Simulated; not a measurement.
# Timings for Zr3N3: PBE, CCSD(T) and more

Zr3N3 has 6 atoms, and is taken here with a charge of +1 and with spin multiplicity 1. A run at the CCSD(T)/def2-SVP level (135 basis functions) took 54 s, on 4 threads of an Arm Neoverse V2, building on an earlier run. Every run below took under a minute.

Neighbour distances: Zr–Zr 2.91 to 2.97 Å, Zr–N 1.88 to 2.07 Å. Single points, run with an electronic-structure code. Settings: no search from other starts; core potential. Each run used 4 threads of an Arm Neoverse V2.
- PBE-D4 (def2-TZVP, 213 functions; started from an earlier run): 3.8 s; energy −305.31806 hartree, HOMO–LUMO gap 1.47 eV
- r²SCAN-D4 (def2-TZVP, 213 functions; started from an earlier run): 7.5 s; energy −305.41560 hartree, HOMO–LUMO gap 1.83 eV
- PBE0-D4 (def2-TZVP, 213 functions): 4.7 s; energy −305.20116 hartree, HOMO–LUMO gap 3.06 eV
- CCSD(T) (def2-SVP, 135 functions; 3 frozen orbitals; started from an earlier run): 54 s; energy −303.97321 hartree, correlation energy −1.33096 hartree

No ratio to PBE-D4/def2-TZVP is drawn for r²SCAN-D4/def2-TZVP, PBE0-D4/def2-TZVP or CCSD(T)/def2-SVP, because of different settings or a start from an earlier run.

The CCSD(T)/def2-SVP run was launched with `dft run in.yaml --threads 4 --pin off --events-out ev --progress --plain --max-ram 4787MiB`.

Each time is the wall time of a single run on a host shared with other jobs, which makes it rough. The program was a development build of December 2026, and later builds may differ in speed. Results belong to these settings; their convergence is not shown here.
